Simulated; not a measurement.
# How long does CCSD(T) take for C4H9ClOSi?

C4H9ClOSi (SMILES CC(C)(C)O[Si]Cl) has 16 atoms, and is taken here as neutral and with spin multiplicity 1. A run at the CCSD(T)/def2-TZVPP level (365 basis functions) finished in 12 s, on one NVIDIA H100 GPU and 2 threads of an AMD EPYC 7R13 (Zen 3).

Neighbour distances include: Si–Cl 2.13 Å, Si–O 1.61 Å, C–O 1.44 Å, C–C 1.52 Å. Single points, run with an electronic-structure code. Each one ran with one NVIDIA H100 GPU and 2 threads of an AMD EPYC 7R13 (Zen 3).

| Method | Basis | Energy (hartree) | Correlation energy (hartree) | HOMO–LUMO gap (eV) | Dipole (D) | Wall time | Notes |
| --- | --- | --- | --- | --- | --- | --- | --- |
| LDA | def2-TZVPP (365 functions) | −978.28672 | – | 3.52 | – | 2.4 s |  |
| BLYP-D4 | def2-TZVPP (365 functions) | −982.87745 | – | 3.60 | – | 2.9 s |  |
| B97M-V | def2-TZVPP (365 functions) | −982.74436 | – | 4.01 | – | 3.5 s |  |
| r²SCAN-D4 | def2-TZVPP (365 functions) | −982.76173 | – | 3.86 | 2.52 | 3.6 s | also forces |
| BHLYP-D4 | def2-TZVPP (365 functions) | −982.83236 | – | 7.36 | – | 2.1 s |  |
| HSE06-D4 | def2-TZVPP (365 functions) | −982.38605 | – | 4.69 | – | 2.5 s |  |
| PBE0-D4 | def2-TZVPP (365 functions) | −982.41439 | – | 5.47 | – | 2.6 s |  |
| B2PLYP | def2-TZVPP (365 functions) | −982.50315 | – | – | – | 3.7 s | 15 frozen orbitals |
| MP2 | def2-QZVPP (695 functions) | −981.54466 | −1.31675 | – | – | 7.0 s | 15 frozen orbitals |
| RPA@PBE | def2-TZVPP (365 functions) | −982.13954 | −2.02414 | – | – | 6.5 s | 15 frozen orbitals |
| CCSD(T) | def2-TZVPP (365 functions) | −981.54220 | −1.34674 | – | – | 12 s | 15 frozen orbitals |

No ratio to LDA/def2-TZVPP is drawn for the higher levels, because of different settings or a GPU on a shared host.

The CCSD(T)/def2-TZVPP run was launched with `dft run in.yaml --threads 2 --pin off --events-out ev --progress --plain --max-ram 22528MiB --backend cuda --devices 0, --max-vram 18GiB`.

Each time is the wall time of a single run on a host shared with other jobs, which makes it rough. Other jobs may have used the GPU too. The times of the program are those of a development build of December 2026. Unless noted, its times include a search for a lower state from other starts. Results belong to these settings; their convergence is not shown here.
